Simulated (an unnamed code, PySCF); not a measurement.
Timings for Cu3Cl3: PBE, CCSD(T) and more

Cu3Cl3 has 6 atoms, and is taken here as neutral and with spin multiplicity 1. A run at the CCSD(T)/def2-SVP level (147 basis functions) took 27 s in the unnamed code, on 4 threads of an Arm Neoverse V1, building on an earlier run. Every run below took under ten minutes.

Neighbour distances: Cu–Cu 2.50 Å, Cu–Cl 2.21 Å. Single points, computed with the unnamed code. Settings: no search from other starts. Each one ran with 4 threads of an Arm Neoverse V1.

Method     Basis                      Energy (hartree)  Correlation energy (hartree)  HOMO–LUMO gap (eV)  Wall time  Notes
BLYP-D4    def2-TZVP (246 functions)  −6302.80912       –                             3.62                4.9 s      started from an earlier run
revPBE-D4  def2-TZVP (246 functions)  −6301.97353       –                             3.61                4.4 s      started from an earlier run
r²SCAN-D4  def2-TZVP (246 functions)  −6302.39721       –                             3.89                13 s       started from an earlier run
HF         6-31G (120 functions)      −6294.55867       –                             12.53               1.6 s
B3LYP-D4   6-31G (120 functions)      −6301.58588       –                             4.78                3.6 s
PBE0-D4    def2-TZVP (246 functions)  −6301.32697       –                             6.05                10 s       started from an earlier run
PBE-QIDH   def2-TZVP (246 functions)  −6300.21740       –                             –                   18 s       42 frozen orbitals; started from an earlier run
MP2        def2-TZVP (246 functions)  −6297.48620       −1.89014                      –                   9.5 s      42 frozen orbitals; started from an earlier run
RPA@PBE    def2-TZVP (246 functions)  −6297.93645       −2.52644                      –                   12 s       42 frozen orbitals; started from an earlier run
CCSD(T)    def2-SVP (147 functions)   −6295.79026       −1.33752                      –                   27 s       42 frozen orbitals; started from an earlier run

On like hardware and at like settings, B3LYP-D4/6-31G took about 2.2 times as long as HF/6-31G. No ratio to HF/6-31G is drawn for the other higher levels, since the runs differ in settings.

Another geometry was used too. Neighbour distances: Cu–Cu 2.62 Å, Cu–Cl 2.18 Å. Single points, run with PySCF 2.14.0. Settings: density fitting. Each one ran with 2 threads of an Intel Xeon Platinum 8259CL (Cascade Lake).

Method     Basis                       Energy (hartree)  Correlation energy (hartree)  HOMO–LUMO gap (eV)  Notes
PBE-D4     def2-TZVPP (318 functions)  −6301.24244       –                             3.72
r²SCAN-D4  def2-TZVPP (318 functions)  −6302.40352       –                             4.07
B3LYP-D4   def2-TZVPP (318 functions)  −6302.71431       –                             5.68
PBE-QIDH   def2-TZVPP (318 functions)  −6300.69135       –                             –                   30 frozen orbitals
MP2        def2-TZVPP (318 functions)  −6298.80106       −3.19623                      –                   30 frozen orbitals
CCSD(T)    def2-SVP (147 functions)    −6296.02190       −1.56537                      –                   30 frozen orbitals

The CCSD(T)/def2-SVP (unnamed code) run was launched with:
    dft run in.yaml --threads 4 --pin off --events-out ev --progress --plain --max-ram 4787MiB

Each time is the wall time of a single run on a shared host, where other jobs can slow it. The unnamed code was a development build of December 2026, and later builds may differ in speed. The results hold for the settings shown, and need not be converged.
